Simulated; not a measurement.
# How long does r²SCAN take for CH3FMgSn?

CH3FMgSn has 7 atoms, and is taken here as neutral and with spin multiplicity 1. A run at the r²SCAN-D4/def2-SVP level (87 basis functions) took 1.8 s, on 2 threads of an Arm Neoverse V1. Every run below took under ten seconds.

Neighbour distances include: Mg–Sn 2.78 Å, Sn–C 1.96 Å, Mg–F 1.71 Å, Mg–C 2.16 Å. No bond of normal length joins CHFMgSn, H and H, which come within 0.82 Å. Single points, run with an electronic-structure code. Hardware for each run: 2 threads of an Arm Neoverse V1.

| Method | Basis | Energy (hartree) | Wall time | Notes |
| --- | --- | --- | --- | --- |
| r²SCAN-D4 | def2-SVP (87 functions) | −553.90787 | 1.8 s | no search from other starts; core potential |
| HF | STO-3G (49 functions) | −6297.44390 | 0.42 s |  |

No ratio is drawn from the two times, since the runs differ in settings.

The r²SCAN-D4/def2-SVP run was launched with `dft run input.yaml --threads 2 --pin off --max-ram 4350MiB --events-out events.jsonl --progress --plain --runs-dir runs`.

Times are wall-clock times, each measured once on a host shared with other jobs, which makes it rough. The times of the program are those of a development build of December 2026. Unless noted, its times include a search for a lower state from other starts. The results hold for the settings shown, and need not be converged.
